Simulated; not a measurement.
# CAlOSi: results and run times by method

CAlOSi (SMILES O=[C]1[Al+][Si]1) has 4 atoms, and is taken here with a charge of +1 and with spin multiplicity 1. A run at the r²SCAN-D4/def2-SVP level (64 basis functions) took 2.3 s, on 1 thread of an AMD EPYC 7R43 (Zen 3). Every run below took under ten seconds.

Neighbour distances: Al–Si 2.39 Å, Si–C 1.92 Å, Al–C 2.16 Å, C–O 1.16 Å. Single points, computed with an electronic-structure code. Each one ran with 1 thread of an AMD EPYC 7R43 (Zen 3).
- r²SCAN-D4 (def2-SVP, 64 functions; no search from other starts): 2.3 s; energy −644.50901 hartree
- HF (STO-3G, 28 functions): 0.50 s; energy −635.55252 hartree

No ratio is drawn from the two times, since the runs differ in settings.

The r²SCAN-D4/def2-SVP run was launched with `dft run input.yaml --threads 1 --pin off --max-ram 2610MiB --events-out events.jsonl --progress --plain --runs-dir runs`.

Times are wall-clock times, each measured once on a shared host, where other jobs can slow it. The program was a development build of December 2026, and later builds may differ in speed. Unless noted, its times include a search for a lower state from other starts. Results belong to these settings; their convergence is not shown here.
